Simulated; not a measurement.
# The cost of calculations on GaAlGeH5F

GaAlGeH5F has 9 atoms, and is taken here as neutral and with spin multiplicity 1. A run at the r²SCAN-D4/def2-SVP level (121 basis functions) finished in 1.4 s, on 2 threads of an Intel Xeon 6975P-C (Granite Rapids).

Neighbour distances include: Ga–Ge 2.55 Å, Ga–Al 2.91 Å, Ge–F 2.11 Å, Al–F 1.78 Å. Single points, computed with an electronic-structure code. Hardware for each run: 2 threads of an Intel Xeon 6975P-C (Granite Rapids).
- r²SCAN-D4 (def2-SVP, 121 functions; no search from other starts): 1.4 s; energy −4346.40906 hartree, HOMO–LUMO gap 3.45 eV
- HF (STO-3G, 55 functions): 0.50 s; energy −4292.51249 hartree

No ratio is drawn from the two times, since the runs differ in settings.

The r²SCAN-D4/def2-SVP run was launched with `dft run input.yaml --threads 2 --pin off --max-ram 4350MiB --events-out events.jsonl --progress --plain --runs-dir runs`.

Times are wall-clock times, each measured once on a shared host, where other jobs can slow it. The times of the program are those of a development build of December 2026. Unless noted, its times include a search for a lower state from other starts. The results hold for the settings shown, and need not be converged.
